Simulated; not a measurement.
# GaAlHO: results and run times by method

GaAlHO has 4 atoms, and is taken here with a charge of +1 and with spin multiplicity 3, which need not be its ground state. A run at the CCSDT(Q)/cc-pVDZ level (64 basis functions) took 1.8 min, on 1 thread of an Arm Neoverse V2.

Neighbour distances: Ga–Al 2.39 Å, Ga–O 1.83 Å, Al–H 1.59 Å. Single points, computed with an electronic-structure code.

| Method | Basis | Energy (hartree) | Correlation energy (hartree) | Wall time | Hardware | Notes |
| --- | --- | --- | --- | --- | --- | --- |
| LDA | cc-pVDZ (64 functions) | −2238.05024 | – | 8.5 s | 1 thread, Arm Neoverse V2 | unrestricted |
| PBE | cc-pVDZ (64 functions) | −2242.19071 | – | 20 s | 1 thread, Arm Neoverse V2 | unrestricted |
| r²SCAN | cc-pVDZ (64 functions) | −2242.62000 | – | 34 s | 1 thread, Arm Neoverse V2 | unrestricted |
| HF | cc-pVDZ (64 functions) | −2240.26948 | – | 9.0 s | 1 thread, Arm Neoverse V2 | unrestricted |
| B3LYP | cc-pVDZ (64 functions) | −2242.76770 | – | 8.5 s | 1 thread, Arm Neoverse V2 | unrestricted |
| HSE06 | cc-pVDZ (64 functions) | −2242.24090 | – | 8.5 s | 1 thread, Arm Neoverse V2 | unrestricted |
| ωB97M-V | cc-pVDZ (64 functions) | −2242.55439 | – | 38 s | 1 thread, Arm Neoverse V2 | unrestricted |
| B2PLYP | cc-pVDZ (64 functions) | −2242.10089 | – | 14 s | 1 thread, Arm Neoverse V2 | 20 frozen orbitals; unrestricted |
| RPA@PBE | cc-pVDZ (64 functions) | −2240.65230 | −0.43178 | 28 s | 1 thread, Arm Neoverse V2 | 20 frozen orbitals; unrestricted |
| SC-NEVPT2(10,10) | cc-pVDZ (64 functions) | −2240.48483 | – | 63 s | 1 thread, Arm Neoverse V2 | frozen core; restricted open-shell |
| CCSD(T) | cc-pVDZ (64 functions) | −2240.53006 | −0.26059 | 36 s | 1 thread, Arm Neoverse V2 | 20 frozen orbitals; unrestricted |
| CCSD(T) | cc-pVTZ (121 functions) | −2240.69856 | −0.32431 | 21 s | 1 × NVIDIA H100 + 2 threads, AMD EPYC 7R13 (Zen 3) | 20 frozen orbitals; unrestricted; also forces |
| CCSDT(Q) | cc-pVDZ (64 functions) | −2240.53241 | −0.26293 | 1.8 min | 1 thread, Arm Neoverse V2 | 20 frozen orbitals; unrestricted |

No ratio to PBE/cc-pVDZ is drawn for the higher levels, because of different hardware or settings or searches for a lower state. CCSDT(Q)/cc-pVDZ lies 2.35 millihartree below CCSD(T)/cc-pVDZ.

The CCSDT(Q)/cc-pVDZ run was launched with `dft run in.yaml --threads 1 --pin off --events-out ev --progress --plain --max-ram 2393MiB`.

Times are wall-clock times, each measured once on a host shared with other jobs, which makes it rough. Other jobs may have used the GPU too. The program was a development build of December 2026, and later builds may differ in speed. Unless noted, its times include a search for a lower state from other starts. The results hold for the settings shown, and need not be converged.
